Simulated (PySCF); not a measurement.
# C8H13F at 2 levels of theory: results, times and hardware

C8H13F (SMILES FC12CCCC1CCC2) has 22 atoms, and is taken here as neutral and with spin multiplicity 1. An NMR calculation at the PBE0/pcSseg-1 level (218 basis functions) finished in 2.0 min in PySCF, on 1 thread of an AMD EPYC. Every run below took under five minutes.

Neighbour distances: C–F 1.39 Å, C–C 1.52 to 1.56 Å, C–H 1.10 Å. NMR calculations, run with PySCF 2.14.0 (with in-house routines). Settings: pcSseg-1 (218 functions); density fitting. Each run used 1 thread of an AMD EPYC.
- PBE0 (also field gradients and fields on a grid): 2.0 min; mean C shielding 138.0 ppm, mean H shielding 29.67 ppm, HOMO–LUMO gap 9.84 eV
- ωB97X-D: 2.1 min; mean C shielding 138.3 ppm, mean H shielding 29.81 ppm, HOMO–LUMO gap 13.54 eV

No ratio is drawn from the two times, since the runs differ in settings.

Times are wall-clock times, each measured once on a host shared with other jobs, which makes it rough. The results hold for the settings shown, and need not be converged.
